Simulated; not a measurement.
# AlH3O3 at 6 levels of theory: results, times and hardware

AlH3O3 has 7 atoms, and is taken here as neutral and with spin multiplicity 1. A run at the CCSD(T)/def2-TZVPP level (177 basis functions) finished in 27 s, on 4 threads of an Arm Neoverse V2, building on an earlier run.

Neighbour distances: Al–O 1.69 to 1.94 Å, O–O 1.49 Å, Al–H 1.57 Å, O–H 0.95 to 0.97 Å. Single points, computed with an electronic-structure code. Settings: no search from other starts; started from an earlier run. Each one ran with 4 threads of an Arm Neoverse V2.
- PBE-D4 (def2-TZVP, 148 functions; also forces): 1.0 s; energy −469.65709 hartree, HOMO–LUMO gap 4.42 eV, dipole 1.80 D
- r²SCAN-D4 (def2-TZVP, 148 functions): 2.0 s; energy −469.89128 hartree, HOMO–LUMO gap 5.19 eV
- PBE0-D4 (def2-TZVP, 148 functions): 1.3 s; energy −469.66947 hartree, HOMO–LUMO gap 7.64 eV
- r²SCANh-D4 (def2-TZVP, 148 functions): 2.2 s; energy −469.87244 hartree, HOMO–LUMO gap 6.41 eV
- ωB97M-V (def2-TZVP, 148 functions): 3.4 s; energy −469.94471 hartree, HOMO–LUMO gap 12.06 eV
- CCSD(T) (def2-TZVPP, 177 functions; 8 frozen orbitals): 27 s; energy −469.21533 hartree, correlation energy −0.84717 hartree

No ratio to PBE-D4/def2-TZVP is drawn for the higher levels, since the runs differ in settings.

The CCSD(T)/def2-TZVPP run was launched with `dft run in.yaml --threads 4 --pin off --events-out ev --progress --plain --max-ram 3916MiB`.

Each time is the wall time of a single run on a shared host, where other jobs can slow it. The times of the program are those of a development build of December 2026. Results belong to these settings; their convergence is not shown here.
